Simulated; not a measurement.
# C4H5BrO2S: results and run times by method

C4H5BrO2S (SMILES CS(=O)C=C(Br)C=O) has 13 atoms, and is taken here as neutral and with spin multiplicity 1. A run at the CCSD(T)/def2-SVP level (159 basis functions) finished in 85 s, on 4 threads of an Arm Neoverse V1. Every run below took under five minutes.

Neighbour distances include: C–Br 1.90 Å, S–O 1.50 Å, C–S 1.82 to 1.84 Å, C–O 1.21 Å. Single points, run with an electronic-structure code. Each one ran with 4 threads of an Arm Neoverse V1.

| Method | Basis | Energy (hartree) | Correlation energy (hartree) | Wall time | Notes |
| --- | --- | --- | --- | --- | --- |
| MP2 | def2-TZVPP (346 functions) | −3275.67075 | −1.57427 | 17 s | 20 frozen orbitals |
| CCSD(T) | def2-SVP (159 functions) | −3274.61382 | −1.35933 | 85 s | 20 frozen orbitals |

No ratio is drawn from the two times, since the runs differ in settings.

Another geometry was used too. Neighbour distances include: C–Br 1.91 Å, S–O 1.46 Å, C–S 1.82 to 1.85 Å, C–O 1.21 Å. Single point, computed with an electronic-structure code. Settings: def2-SVP (159 functions); no search from other starts. r²SCAN-D4 took 2.9 s on 4 threads of an Arm Neoverse V1. Result: energy −3277.26987 hartree.

The CCSD(T)/def2-SVP run was launched with `dft run input.yaml --threads 4 --pin off --max-ram 7830MiB --events-out events.jsonl --progress --plain --runs-dir runs`.

Each time is the wall time of a single run on a host shared with other jobs, which makes it rough. The program was a development build of December 2026, and later builds may differ in speed. Unless noted, its times include a search for a lower state from other starts. The results hold for the settings shown, and need not be converged.
